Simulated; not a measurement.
# The cost of calculations on TaSi6O16

The system is a supercell of composition TaSi6O16 with a charge of −3 per cell. A run at the HSE06 level (23 atoms, 1×1×1 shifted k mesh) needed 9.2 s, on 8 threads of an Intel Xeon 6975P-C (Granite Rapids).

Cell: 23 atoms, edges of 8.726, 8.726 and 7.186 Å, angles of 65.7°, 65.7° and 48.6°, 15.93 Å³ per atom. Single points with forces, run with an electronic-structure code. Settings: no spin polarisation. Hardware for each run: 8 threads of an Intel Xeon 6975P-C (Granite Rapids).

| Method | Basis | k mesh | Gap (eV) | Largest force (eV/Å) | Wall time |
| --- | --- | --- | --- | --- | --- |
| PBE | PAW (an earlier set), 420 eV | 2×2×2 shifted | 3.66 | 0.059 | 2.5 s |
| r²SCAN | PAW (an earlier set), 500 eV | 1×1×1 shifted | 4.07 | 0.706 | 2.1 s |
| HSE06 | PAW (an earlier set), 420 eV | 1×1×1 shifted | 5.27 | 1.161 | 9.2 s |

No ratio to PBE is drawn for r²SCAN or HSE06, since the runs differ in settings.

The HSE06 run was launched with `dft run input.yaml --threads 8 --pin off --max-ram 18841MiB --backend cpu --events-out ev --progress --plain --runs-dir out`.

Times are wall-clock times, each measured once on a host shared with other jobs, which makes it rough. The times of the program are those of a development build of December 2026. Gaps lie between the cell's highest filled and lowest empty level on the k mesh. The 1×1×1 mesh is coarse, and a denser one would cost more. The results hold for the settings shown, and need not be converged.
